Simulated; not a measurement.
# The cost of calculations on MgW14

The system is a supercell of composition MgW14. A run at the r²SCAN level (15 atoms, 3×3×3 k mesh) took 9.8 s, on 8 threads of an Intel Xeon Platinum 8375C (Ice Lake).

Cell: 15 atoms, edges of 6.368 Å, angles of 90°, 17.22 Å³ per atom. Single points with forces, computed with an electronic-structure code. Settings: a 3×3×3 k mesh; no spin polarisation. Each one ran with 8 threads of an Intel Xeon Platinum 8375C (Ice Lake).

| Method | Basis | Gap (eV) | Largest force (eV/Å) | Wall time |
| --- | --- | --- | --- | --- |
| LDA | PAW (an earlier set), 420 eV | none | 0.246 | 5.0 s |
| PBEsol | PAW (an earlier set), 420 eV | none | 0.154 | 5.0 s |
| r²SCAN | PAW (an earlier set), 500 eV | none | 0.125 | 9.8 s |

No ratio to LDA is drawn for r²SCAN, since the runs differ in settings.

The r²SCAN run was launched with `dft run input.yaml --threads 8 --pin off --max-ram 18841MiB --backend cpu --events-out ev --progress --plain --runs-dir out`.

Each time is the wall time of a single run on a shared host, where other jobs can slow it. The program was a development build of December 2026, and later builds may differ in speed. Results belong to these settings; their convergence is not shown here.
